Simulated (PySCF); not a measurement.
# How long does B3LYP take for C6H8GeSe?

C6H8GeSe (SMILES [GeH3][c]1cccc([SeH])c1) has 16 atoms, and is taken here as neutral and with spin multiplicity 1. A run at the B3LYP/def2-SVP level (188 basis functions) finished in 62 s in PySCF, on 1 thread of an Intel Xeon at 2.5 GHz. Every run below took under five minutes.

Neighbour distances include: C–Se 1.92 Å, Ge–C 1.95 Å, C–C 1.38 to 1.39 Å, Se–H 1.45 Å. NMR calculation with field gradients and fields on a grid, computed with PySCF 2.14.0 (with in-house routines). Settings: pcSseg-1 (224 functions); density fitting; continuum solvent, dichloromethane. mPW1PW91 took 3.4 min on 1 thread of an Intel Xeon at 2.5 GHz. Result: mean C shielding 47.5 ppm, mean H shielding 25.84 ppm, HOMO–LUMO gap 5.71 eV.

The geometry is the same as above. Single point, run with PySCF 2.14.0 (with in-house routines). Settings: def2-SVP (188 functions); density fitting; continuum solvent, dichloromethane. B3LYP took 62 s on 1 thread of an Intel Xeon at 2.5 GHz. Result: energy −4711.35269 hartree, HOMO–LUMO gap 5.34 eV, dipole 0.47 D.

A busy host probably lengthened the run of B3LYP.

Times are wall-clock times, each measured once on a host shared with other jobs, which makes it rough. The results hold for the settings shown, and need not be converged.
